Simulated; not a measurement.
# What HF and r²SCAN cost for C2H2F2I

C2H2F2I (SMILES [CH2][C](F)F.[I]) has 7 atoms, and is taken here as neutral and with spin multiplicity 2. A run at the r²SCAN-D4/def2-SVP level (92 basis functions) finished in 3.9 s, on 2 threads of an Arm Neoverse V1. Every run below took under ten seconds.

Neighbour distances: C–F 1.32 Å, C–C 1.32 Å, C–H 1.07 Å. No bond of normal length joins C2H2F2 and I, which come within 3.32 Å. Single points, run with an electronic-structure code. Settings: unrestricted. Hardware for each run: 2 threads of an Arm Neoverse V1.
- r²SCAN-D4 (def2-SVP, 92 functions; no search from other starts; core potential): 3.9 s; energy −574.51991 hartree
- HF (STO-3G, 49 functions): 3.3 s; energy −7122.67536 hartree

No cost ratio is given, since the runs differ in settings.

The r²SCAN-D4/def2-SVP run was launched with `dft run input.yaml --threads 2 --pin off --max-ram 4350MiB --events-out events.jsonl --progress --plain --runs-dir runs`.

Times are wall-clock times, each measured once on a host shared with other jobs, which makes it rough. The times of the program are those of a development build of December 2026. Unless noted, its times include a search for a lower state from other starts. Results belong to these settings; their convergence is not shown here.
